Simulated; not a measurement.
# Timings for LaYN2: PBE, HSE06 and more

The system is a crystal of composition LaYN2. A run at the HSE06 level (8 atoms, 4×4×4 k mesh) needed 3.7 min, on 4 threads of an Arm Neoverse V2. Every run below took under five minutes.

Cell: 8 atoms, space group Cm, edges of 6.703, 6.703 and 7.195 Å, angles of 123.2°, 123.2° and 35.7°, 19.31 Å³ per atom. Single points with forces, stress and bands on a path, computed with an electronic-structure code. Settings: no spin polarisation. Each run used 4 threads of an Arm Neoverse V2.

| Method | Basis | k mesh | Gap (eV) | Pressure (GPa) | Largest force (eV/Å) | Wall time | Notes |
| --- | --- | --- | --- | --- | --- | --- | --- |
| PBE | PAW, 420 eV | 6×6×4 | 1.38 | 0.6 | 0.063 | 13 s |  |
| r²SCAN | PAW, 500 eV | 6×6×4 | 1.65 | 0.0 | 0.004 | 18 s |  |
| HSE06 | PAW, 420 eV | 4×4×4 | 2.47 | −1.1 | 0.094 | 3.7 min |  |
| PBE0 | PAW, 420 eV | 4×4×4 | 3.18 | −1.0 | 0.090 | 3.9 min | also fields on a grid |

No ratio to PBE is drawn for r²SCAN, HSE06 or PBE0, since the runs differ in settings.

Starting cell: 8 atoms, space group Cm, edges of 6.765, 6.765 and 7.150 Å, angles of 122.5°, 122.5° and 35.3°, 19.49 Å³ per atom. Relaxation of cell and atoms, computed with an electronic-structure code. Settings: plane waves to 500 eV with PAW; a 6×6×4 k mesh; no spin polarisation. r²SCAN took 1.7 min on 4 threads of an Arm Neoverse V2. Result: relaxed volume 19.31 Å³/atom, gap 1.65 eV.

The HSE06 run was launched with `dft run input.yaml --threads 4 --pin off --max-ram 6451MiB --backend cpu --events-out ev --progress --plain --runs-dir out`.

Times are wall-clock times, each measured once on a host shared with other jobs, which makes it rough. The program was a development build of December 2026, and later builds may differ in speed. Gaps are read on the k mesh, which can miss the band edges. The results hold for the settings shown, and need not be converged.
